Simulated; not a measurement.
# The cost of calculations on C6H8ClO

C6H8ClO (SMILES C=CC(Cl)CCC#[O+]) has 16 atoms, and is taken here with a charge of +1 and with spin multiplicity 1. A run at the CCSD(T)/def2-SVP level (156 basis functions) took 49 s, on 4 threads of an Arm Neoverse V1. Every run below took under a minute.

Neighbour distances: C–Cl 1.81 Å, C–O 1.12 Å, C–C 1.33 to 1.55 Å, C–H 1.09 to 1.12 Å. Single points, computed with an electronic-structure code. Each run used 4 threads of an Arm Neoverse V1.

| Method | Basis | Energy (hartree) | Correlation energy (hartree) | Wall time | Notes |
| --- | --- | --- | --- | --- | --- |
| MP2 | def2-TZVPP (371 functions) | −767.43996 | −1.37836 | 12 s | 12 frozen orbitals |
| CCSD(T) | def2-SVP (156 functions) | −766.77257 | −1.22107 | 49 s | 12 frozen orbitals |

No cost ratio is given, since the runs differ in settings.

Another geometry was used too. Neighbour distances: C–Cl 1.84 Å, C–O 1.12 Å, C–C 1.32 to 1.56 Å, C–H 1.08 to 1.13 Å. Single point, run with an electronic-structure code. Settings: def2-SVP (156 functions); no search from other starts. r²SCAN-D4 took 2.3 s on 4 threads of an Arm Neoverse V1. Result: energy −767.97018 hartree.

The CCSD(T)/def2-SVP run was launched with `dft run input.yaml --threads 4 --pin off --max-ram 7830MiB --events-out events.jsonl --progress --plain --runs-dir runs`.

Times are wall-clock times, each measured once on a host shared with other jobs, which makes it rough. The program was a development build of December 2026, and later builds may differ in speed. Unless noted, its times include a search for a lower state from other starts. Results belong to these settings; their convergence is not shown here.
